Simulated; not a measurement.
Timings for Cs2SnAs2: PBE and r²SCAN

The system is a crystal of composition Cs2SnAs2. A relaxation of cell and atoms at the r²SCAN+rVV10 level (5 atoms, 6×6×6 k mesh) took 3.3 min, on 2 threads of an AMD EPYC 7R43 (Zen 3). Every run below took under five minutes.

Starting cell: 5 atoms, space group I4/mmm, edges of 9.289 Å, angles of 146.7°, 146.7° and 47.7°, 48.03 Å³ per atom. Relaxation of cell and atoms, computed with an electronic-structure code. Settings: plane waves to 500 eV with PAW; a 6×6×6 k mesh; no spin polarisation. r²SCAN+rVV10 took 3.3 min on 2 threads of an AMD EPYC 7R43 (Zen 3). Result: relaxed volume 48.54 Å³/atom, gap 1.03 eV.

Starting cell: 5 atoms, space group I4/mmm, edges of 9.387 Å, angles of 146.6°, 146.6° and 47.9°, 49.86 Å³ per atom. Relaxation of cell and atoms, run with an electronic-structure code. Settings: plane waves to 420 eV with PAW; an 8×8×8 k mesh; no spin polarisation. PBE took 3.0 min on 1 thread of an Arm Neoverse V2. Result: relaxed volume 52.07 Å³/atom, gap 0.79 eV.

The r²SCAN+rVV10 run was launched with:
    dft run input.yaml --threads 2 --pin off --max-ram 2211MiB --backend cpu --events-out ev --progress --plain --runs-dir out

Each time is the wall time of a single run on a host shared with other jobs, which makes it rough. The times of the program are those of a development build of December 2026. Gaps are read on the k mesh, which can miss the band edges. The results hold for the settings shown, and need not be converged.
